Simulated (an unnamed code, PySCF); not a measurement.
# C3H13B2NO at 4 levels of theory: results, times and hardware

C3H13B2NO (SMILES CB(C)CO[BH2-][NH3+]) has 20 atoms, and is taken here as neutral and with spin multiplicity 1. A run at the CCSD(T)/def2-SVP level (163 basis functions) finished in 60 s in the unnamed code, on 2 threads of an Intel Xeon Platinum 8488C (Sapphire Rapids).

Neighbour distances include: C–O 1.39 Å, B–O 1.42 Å, B–N 1.68 Å, B–C 1.56 to 1.57 Å. Single points, computed with the unnamed code. Hardware for each run: 2 threads of an Intel Xeon Platinum 8488C (Sapphire Rapids).
- MP2 (def2-TZVPP, 399 functions; 7 frozen orbitals): 15 s; energy −301.22902 hartree, correlation energy −1.21324 hartree
- CCSD(T) (def2-SVP, 163 functions; 7 frozen orbitals): 60 s; energy −300.77313 hartree, correlation energy −1.09511 hartree

No cost ratio is given, since the runs differ in settings.

Another geometry was used too. Neighbour distances include: C–O 1.42 Å, B–O 1.39 Å, B–N 1.81 Å, B–C 1.58 Å. NMR calculation with field gradients, computed with PySCF 2.14.0 (with in-house routines). Settings: pcSseg-1 (184 functions); density fitting. PBE0 result: mean C shielding 152.5 ppm, mean H shielding 29.74 ppm, HOMO–LUMO gap 5.99 eV.

Another geometry was used too. Neighbour distances include: C–O 1.42 Å, B–O 1.40 Å, B–N 1.82 Å, B–C 1.57 to 1.59 Å. Single point, computed with the unnamed code. Settings: def2-SVP (163 functions); no search from other starts. r²SCAN-D4 took 2.2 s on 2 threads of an Intel Xeon Platinum 8488C (Sapphire Rapids). Result: energy −301.45548 hartree.

The CCSD(T)/def2-SVP run was launched with `dft run input.yaml --threads 2 --pin off --max-ram 5220MiB --events-out events.jsonl --progress --plain --runs-dir runs`.

Times are wall-clock times, each measured once on a shared host, where other jobs can slow it. The unnamed code was a development build of December 2026, and later builds may differ in speed. Unless noted, its times include a search for a lower state from other starts. The results hold for the settings shown, and need not be converged.
